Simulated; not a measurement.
How long does r²SCAN take for InAl7N8?

The system is a periodic cell of composition InAl7N8. A run at the r²SCAN level (96 atoms, 1×1×1 shifted k mesh) needed 7.2 s, on one NVIDIA H100 GPU and 4 threads of an AMD EPYC 7R13 (Zen 3). Every run below took under a minute.

Cell: 96 atoms, space group P1, edges of 9.505, 10.948 and 10.156 Å, angles of 90°, 11.01 Å³ per atom. Single point with forces, populations and analysis of states, computed with an electronic-structure code. Settings: plane waves to 500 eV with PAW; a 1×1×1 shifted k mesh; no spin polarisation; symmetry off. r²SCAN took 7.2 s on one NVIDIA H100 GPU and 4 threads of an AMD EPYC 7R13 (Zen 3). Result: gap 4.29 eV, largest force 0.159 eV/Å.

Starting cell: 96 atoms, space group P1, edges of 9.494, 10.962 and 10.142 Å, angles of 90°, 11.00 Å³ per atom. Relaxation of the atoms and part of the cell, run with an electronic-structure code. Further output: populations and fields on a grid. Settings: plane waves to 420 eV with PAW; a 1×1×1 shifted k mesh; no spin polarisation; symmetry off. PBEsol took 13 s on one NVIDIA H100 GPU and 4 threads of an AMD EPYC 7R13 (Zen 3). Result: relaxed volume 11.01 Å³/atom, gap 3.76 eV.

The r²SCAN run was launched with:
    dft run in.yaml --threads 4 --pin off --max-ram 42750MiB --runs-dir r --events-out ev --progress --plain --backend cuda --devices 0, --max-vram 37GiB

Times are wall-clock times, each measured once on a host shared with other jobs, which makes it rough. Other jobs may have used the GPU too. The program was a development build of December 2026, and later builds may differ in speed. Gaps are read on the k mesh, which can miss the band edges. Results belong to these settings; their convergence is not shown here.
